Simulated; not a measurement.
Ga4BiAs3 at 3 levels of theory: results, times and hardware

The system is a crystal of composition Ga4BiAs3. A run at the HSE06 level (8 atoms, 4×4×4 k mesh) finished in 2.5 min, on one NVIDIA H100 GPU and 2 threads of an AMD EPYC 7R13 (Zen 3). Every run below took under five minutes.

Cell: 8 atoms, space group R3m, edges of 13.728 Å, angles of 17.3°, 24.96 Å³ per atom. Single points with forces and stress, computed with an electronic-structure code. Settings: no spin polarisation.

Method  Basis        k mesh  Gap (eV)  Pressure (GPa)  Largest force (eV/Å)  Wall time  Hardware                                            Notes
PBE     PAW, 420 eV  8×8×8   none      2.4             0.085                 46 s       2 threads, AMD EPYC 7R13 (Zen 3)                    also bands on a path
r²SCAN  PAW, 500 eV  6×6×6   none      0.0             0.002                 46 s       2 threads, Arm Neoverse V2
HSE06   PAW, 420 eV  4×4×4   none      0.6             0.074                 2.5 min    1 × NVIDIA H100 + 2 threads, AMD EPYC 7R13 (Zen 3)  also bands on a path

No ratio to PBE is drawn for r²SCAN or HSE06, since the runs differ in hardware and settings.

Starting cell: 8 atoms, space group R3m, edges of 13.939 Å, angles of 17.3°, 26.04 Å³ per atom. Relaxation of cell and atoms, run with an electronic-structure code. Settings: plane waves to 500 eV with PAW; a 6×6×6 k mesh; no spin polarisation. r²SCAN took 2.6 min on 2 threads of an AMD EPYC 7R13 (Zen 3). Result: relaxed volume 24.96 Å³/atom, no gap.

The r²SCAN (relaxation) run was launched with:
    dft run input.yaml --threads 2 --pin off --max-ram 29491MiB --backend cpu --events-out ev --progress --plain --runs-dir out

Each time is the wall time of a single run on a shared host, where other jobs can slow it. Other jobs may have used the GPU too. The program was a development build of December 2026, and later builds may differ in speed. Results belong to these settings; their convergence is not shown here.
